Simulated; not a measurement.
# What BLYP and CAM-B3LYP cost for GeSiNH6

GeSiNH6 has 9 atoms, and is taken here with a charge of −1 and with spin multiplicity 1. A run at the CAM-B3LYP-D3(BJ)-ATM/def2-TZVPD level (188 basis functions) needed 2.9 s, on 4 threads of an Arm Neoverse V2. Every run below took under ten seconds.

Neighbour distances include: Ge–N 1.84 Å, Si–N 1.72 Å, Ge–H 1.53 to 1.54 Å, Si–H 1.49 to 1.50 Å. Single points with forces, run with an electronic-structure code. Each run used 4 threads of an Arm Neoverse V2.
- BLYP-D3(BJ)-ATM (def2-mTZVP, 95 functions): 1.1 s; energy −2424.86243 hartree
- SVWN5 (ANO-RCC-VTZP, 191 functions): 4.9 s; energy −2442.38196 hartree
- CAM-B3LYP-D3(BJ)-ATM (def2-TZVPD, 188 functions): 2.9 s; energy −2424.97393 hartree

No ratio to BLYP-D3(BJ)-ATM/def2-mTZVP is drawn for CAM-B3LYP-D3(BJ)-ATM/def2-TZVPD, since the runs differ in settings.

The CAM-B3LYP-D3(BJ)-ATM/def2-TZVPD run was launched with `dft run in.yaml --threads 4 --pin off --events-out ev --progress --plain --max-ram 10444MiB`.

Times are wall-clock times, each measured once on a host shared with other jobs, which makes it rough. The times of the program are those of a development build of December 2026. Unless noted, its times include a search for a lower state from other starts. The results hold for the settings shown, and need not be converged.
